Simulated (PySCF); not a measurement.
# How long does PBE0 take for C4H9O2S?

C4H9O2S (SMILES CCCCS(=O)[O-]) has 16 atoms, and is taken here with a charge of −1 and with spin multiplicity 1. A TDDFT calculation at the PBE0/def2-SVPD level (225 basis functions) took 35 s in PySCF, on 1 thread of an Arm Neoverse V2.

Neighbour distances: S–O 1.49 Å, C–S 1.94 Å, C–C 1.51 to 1.53 Å, C–H 1.09 to 1.10 Å. TDDFT calculations with polarisability, run with PySCF 2.14.0 (with in-house routines). Settings: density fitting. Hardware for each run: 1 thread of an Arm Neoverse V2.

| Method | Basis | Lowest singlet excitation (eV) | HOMO–LUMO gap (eV) | Wall time | Notes |
| --- | --- | --- | --- | --- | --- |
| BLYP | def2-SVPD (225 functions) | 4.08 | 4.05 | 21 s | 3 singlets and 2 triplets; Tamm–Dancoff; continuum solvent, dichloromethane |
| LC-ωPBE | IGLO-II (221 functions) | 5.83 | 9.59 | 47 s | 6 singlets and 5 triplets |
| PBE0 | def2-SVPD (225 functions) | 3.58 | 4.28 | 35 s | 6 singlets and 2 triplets |

No ratio to BLYP/def2-SVPD is drawn for LC-ωPBE/IGLO-II or PBE0/def2-SVPD, since the runs differ in settings.

Times are wall-clock times, each measured once on a shared host, where other jobs can slow it. The results hold for the settings shown, and need not be converged.
